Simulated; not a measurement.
How long does r²SCAN take for BaHf7O15?

The system is a periodic cell of composition BaHf7O15. A relaxation of cell and atoms at the r²SCAN level (23 atoms, 2×4×4 k mesh) took 3.5 min, on 8 threads of an Intel Xeon 6975P-C (Granite Rapids).

Starting cell: 23 atoms, space group P1, edges of 10.064, 5.032 and 5.172 Å, angles of 90°, 11.39 Å³ per atom. Relaxations of cell and atoms, run with an electronic-structure code. Settings: a 2×4×4 k mesh; no spin polarisation.

Method  Basis                         Relaxed volume (Å³/atom)  Gap (eV)  Wall time  Hardware
PBE     PAW (an earlier set), 420 eV  12.25                     3.83      5.0 min    8 threads, AMD EPYC 7R43 (Zen 3)
PBEsol  PAW (an earlier set), 420 eV  11.82                     3.83      3.5 min    8 threads, AMD EPYC 7R43 (Zen 3)
r²SCAN  PAW (an earlier set), 500 eV  11.97                     4.36      3.5 min    8 threads, Intel Xeon 6975P-C (Granite Rapids)

No ratio to PBE is drawn for r²SCAN, since the runs differ in hardware and settings.

The r²SCAN run was launched with:
    dft run input.yaml --threads 8 --pin off --max-ram 24576MiB --backend cpu --events-out ev --progress --plain --runs-dir out

Each time is the wall time of a single run on a host shared with other jobs, which makes it rough. The program was a development build of December 2026, and later builds may differ in speed. Gaps are read on the k mesh, which can miss the band edges. The results hold for the settings shown, and need not be converged.
